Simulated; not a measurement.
# NSO at 2 levels of theory: results, times and hardware

NSO (SMILES O=[N+]=S) has 3 atoms, and is taken here with a charge of +1 and with spin multiplicity 3, which need not be its ground state. A run at the PBE0/def2-TZVPD level (123 basis functions) took 12 s, on 1 thread of an Intel Xeon at 2.5 GHz (Skylake/Cascade Lake). Every run below took under a minute.

Neighbour distances: N–S 1.49 Å, N–O 1.13 Å. Single point, computed with an electronic-structure code. Settings: def2-TZVPD (123 functions); unrestricted. PBE0 took 12 s on 1 thread of an Intel Xeon at 2.5 GHz (Skylake/Cascade Lake). Result: energy −527.43296 hartree.

Another geometry was used too. Neighbour distances: N–S 1.45 Å, N–O 1.14 Å. Single point, run with an electronic-structure code. Settings: def2-SVP (46 functions); unrestricted; no search from other starts. r²SCAN-D4 took 33 s on 1 thread of an Intel Xeon at 2.5 GHz (Skylake/Cascade Lake). Result: energy −527.31230 hartree.

A busy host probably lengthened the run of r²SCAN-D4.

The PBE0/def2-TZVPD run was launched with `dft run input.yaml --threads 1 --pin off --max-ram 2610MiB --events-out events.jsonl --progress --plain --runs-dir runs`.

Times are wall-clock times, each measured once on a shared host, where other jobs can slow it. The times of the program are those of a development build of December 2026. Unless noted, its times include a search for a lower state from other starts. Results belong to these settings; their convergence is not shown here.
